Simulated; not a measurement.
# Timings for Ca32Se31: PBEsol and HSE06

The system is a supercell of composition Ca32Se31. A run at the HSE06 level (63 atoms, 1×1×1 shifted k mesh) took 38 s, on one NVIDIA GB200 GPU and 8 threads of an Arm Neoverse V2. Every run below took under a minute.

Cell: 63 atoms, edges of 11.737 Å, angles of 90°, 25.66 Å³ per atom. Single point with forces, populations and analysis of states, run with an electronic-structure code. Settings: plane waves to 420 eV with PAW; a 1×1×1 shifted k mesh; no spin polarisation; symmetry off. HSE06 took 38 s on one NVIDIA GB200 GPU and 8 threads of an Arm Neoverse V2. Result: gap 1.24 eV, largest force 0.098 eV/Å.

Starting cell: 63 atoms, edges of 11.737 Å, angles of 90°, 25.66 Å³ per atom. Its atoms' positions may differ from those above. Relaxation of the atoms, run with an electronic-structure code. Further output: populations. Settings: plane waves to 420 eV with PAW; a 1×1×1 shifted k mesh; no spin polarisation; symmetry off. PBEsol took 3.3 s on one NVIDIA GB200 GPU and 8 threads of an Arm Neoverse V2. Result: gap 0.57 eV.

The HSE06 run was launched with `dft run in.yaml --threads 8 --pin off --max-ram 118750MiB --runs-dir r --events-out ev --progress --plain --backend cuda --devices 0, --max-vram 170GiB`.

Times are wall-clock times, each measured once on a shared host, where other jobs can slow it. Other jobs may have used the GPU too. The program was a development build of December 2026, and later builds may differ in speed. Gaps lie between the cell's highest filled and lowest empty level on the k mesh. The results hold for the settings shown, and need not be converged.
